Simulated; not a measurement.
How long does CCSD(T) take for C3H8FN?

C3H8FN (SMILES CCNCF) has 13 atoms, and is taken here as neutral and with spin multiplicity 1. A run at the CCSD(T)/def2-TZVPP level (267 basis functions) took 4.2 min, on 4 threads of an Arm Neoverse V1. Every run below took under five minutes.

Neighbour distances include: C–F 1.41 Å, C–N 1.40 to 1.46 Å, C–C 1.52 Å, N–H 1.01 Å. Single points, computed with an electronic-structure code. Each one ran with 4 threads of an Arm Neoverse V1.

Method     Basis                       Energy (hartree)  Correlation energy (hartree)  HOMO–LUMO gap (eV)  Dipole (D)  Wall time  Notes
PBE-D4     def2-TZVPP (267 functions)  −273.51579        –                             6.11                1.41        2.6 s      also forces
r²SCAN-D4  def2-TZVPP (267 functions)  −273.69080        –                             7.17                1.44        4.7 s      also forces
PBE0-D4    def2-TZVPP (267 functions)  −273.53853        –                             8.38                –           3.1 s
ωB97M-V    def2-TZVPP (267 functions)  −273.72087        –                             12.17               1.43        13 s       also forces
ωB97X-V    def2-TZVPP (267 functions)  −273.75420        –                             12.72               –           8.5 s
B2PLYP     def2-TZVPP (267 functions)  −273.62562        –                             –                   –           7.0 s      5 frozen orbitals
MP2        def2-QZVPP (525 functions)  −273.32732        −1.05979                      –                   –           40 s       5 frozen orbitals
CCSD(T)    def2-TZVPP (267 functions)  −273.31949        −1.06467                      –                   –           4.2 min    5 frozen orbitals

With matching settings and hardware, r²SCAN-D4/def2-TZVPP took about 1.8 times as long as PBE-D4/def2-TZVPP, and ωB97M-V/def2-TZVPP about 4.8 times. No ratio to PBE-D4/def2-TZVPP is drawn for the other higher levels, since the runs differ in settings.

The CCSD(T)/def2-TZVPP run was launched with:
    dft run in.yaml --threads 4 --pin off --events-out ev --progress --plain --max-ram 10444MiB

Each time is the wall time of a single run on a host shared with other jobs, which makes it rough. The times of the program are those of a development build of December 2026. Unless noted, its times include a search for a lower state from other starts. The results hold for the settings shown, and need not be converged.
